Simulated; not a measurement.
# C4H13AlO at 12 levels of theory: results, times and hardware

C4H13AlO (SMILES C[OH+][Al-]([CH3])([CH3])[CH3]) has 19 atoms, and is taken here as neutral and with spin multiplicity 1. A run at the CCSD(T)/def2-SVP level (153 basis functions) finished in 9.5 s, on 4 threads of an AMD EPYC 9R45 (Zen 5). Every run below took under ten seconds.

Neighbour distances include: Al–O 2.02 Å, Al–C 1.97 to 1.98 Å, C–O 1.43 Å, O–H 0.96 Å. Single points, computed with an electronic-structure code. Each one ran with 4 threads of an AMD EPYC 9R45 (Zen 5).

| Method | Basis | Energy (hartree) | Correlation energy (hartree) | HOMO–LUMO gap (eV) | Dipole (D) | Wall time | Notes |
| --- | --- | --- | --- | --- | --- | --- | --- |
| LDA | def2-TZVPP | −474.88745 | – | 4.59 | – | 1.1 s |  |
| BLYP-D4 | def2-TZVPP | −477.94527 | – | 4.51 | – | 1.8 s |  |
| B97M-V | def2-TZVPP | −477.96145 | – | 5.21 | – | 6.5 s |  |
| r²SCAN-D4 | def2-TZVPP | −477.87338 | – | 5.52 | 4.51 | 3.4 s | also forces |
| HSE06-D4 | def2-TZVPP | −477.62665 | – | 6.04 | – | 3.0 s |  |
| PBE0-D4 | def2-TZVPP | −477.64778 | – | 6.82 | – | 2.7 s |  |
| ωB97X-V | def2-TZVPP | −477.92741 | – | 11.12 | – | 6.0 s |  |
| PBE-QIDH | def2-TZVPP | −477.52188 | – | – | – | 5.0 s | 10 frozen orbitals |
| MP2 | def2-TZVPP | −477.00945 | −1.05939 | – | – | 3.4 s | 10 frozen orbitals |
| RPA@PBE | def2-TZVPP | −477.68263 | −1.79319 | – | – | 5.5 s | 10 frozen orbitals |
| CCSD(T) | def2-SVP (153 functions) | −476.55508 | −0.95686 | – | – | 9.5 s | 10 frozen orbitals |

With matching settings and hardware, PBE-QIDH/def2-TZVPP took about 4.3 times as long as LDA/def2-TZVPP, MP2/def2-TZVPP about 2.9 times and RPA@PBE/def2-TZVPP about 4.8 times. No ratio to LDA/def2-TZVPP is drawn for r²SCAN-D4/def2-TZVPP or CCSD(T)/def2-SVP, since the runs differ in settings.

Another geometry was used too. Neighbour distances include: Al–O 2.03 Å, Al–C 1.98 Å, C–O 1.42 Å, O–H 0.97 Å. Single points, run with an electronic-structure code. Settings: def2-TZVPP.

| Method | Energy (hartree) | Dipole (D) | Wall time | Hardware | Notes |
| --- | --- | --- | --- | --- | --- |
| PBE-D4 | −477.58928 | 4.43 | 9.5 s | 8 threads, AMD EPYC (Zen 3) | also forces |
| CCSD(T) | −477.11808 | – | 8.0 s | 1 × NVIDIA H100 + 2 threads, AMD EPYC 7R13 (Zen 3) |  |

No ratio is drawn from the two times, since the runs differ in hardware and settings.

The CCSD(T)/def2-SVP run was launched with `dft run in.yaml --threads 4 --pin off --events-out ev --progress --plain --max-ram 11315MiB`.

Times are wall-clock times, each measured once on a shared host, where other jobs can slow it. Other jobs may have used the GPU too. The times of the program are those of a development build of December 2026. Unless noted, its times include a search for a lower state from other starts. Results belong to these settings; their convergence is not shown here.
